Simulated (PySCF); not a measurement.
# Timings for CH11GeNSi2: PW91 and PBE0

CH11GeNSi2 (SMILES [CH3][GeH2][N]([SiH3])[SiH3]) has 16 atoms, and is taken here as neutral and with spin multiplicity 1. A TDDFT calculation at the PBE0/def2-SVPD level (214 basis functions) finished in 28 s in PySCF, on 1 thread of an Arm Neoverse V2. Every run below took under a minute.

Neighbour distances include: Ge–N 1.85 Å, Ge–C 1.97 Å, Si–N 1.74 Å, Ge–H 1.51 to 1.52 Å. TDDFT calculations with polarisability, computed with PySCF 2.14.0 (with in-house routines). Settings: density fitting. Each run used 1 thread of an Arm Neoverse V2.
- PW91 (3-21G, 88 functions; 1 singlet; continuum solvent, methanol): 6.8 s; lowest singlet excitation 5.31 eV, HOMO–LUMO gap 5.10 eV
- PBE0 (def2-SVPD, 214 functions; 6 singlets and 2 triplets): 28 s; lowest singlet excitation 5.77 eV, HOMO–LUMO gap 7.13 eV

No cost ratio is given, since the runs differ in settings.

Each time is the wall time of a single run on a host shared with other jobs, which makes it rough. Results belong to these settings; their convergence is not shown here.
